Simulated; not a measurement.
# What HF and r²SCAN cost for BSiSbNH8

BSiSbNH8 (SMILES B[NH+]([SiH3])[SbH2]) has 12 atoms, and is taken here with a charge of +1 and with spin multiplicity 1. A run at the r²SCAN-D4/def2-SVP level (112 basis functions) took 2.8 s, on 2 threads of an Intel Xeon Platinum 8375C (Ice Lake). Every run below took under ten seconds.

Neighbour distances include: Sb–N 2.27 Å, Si–N 1.85 Å, B–N 1.45 Å, Sb–H 1.70 to 1.71 Å. Single points, run with an electronic-structure code. Each run used 2 threads of an Intel Xeon Platinum 8375C (Ice Lake).

| Method | Basis | Energy (hartree) | HOMO–LUMO gap (eV) | Wall time | Notes |
| --- | --- | --- | --- | --- | --- |
| r²SCAN-D4 | def2-SVP (112 functions) | −613.75371 | 4.66 | 2.8 s | no search from other starts; core potential |
| HF | STO-3G (54 functions) | −6619.63449 | – | 0.77 s |  |

No cost ratio is given, since the runs differ in settings.

The r²SCAN-D4/def2-SVP run was launched with `dft run input.yaml --threads 2 --pin off --max-ram 4350MiB --events-out events.jsonl --progress --plain --runs-dir runs`.

Times are wall-clock times, each measured once on a shared host, where other jobs can slow it. The times of the program are those of a development build of December 2026. Unless noted, its times include a search for a lower state from other starts. Results belong to these settings; their convergence is not shown here.
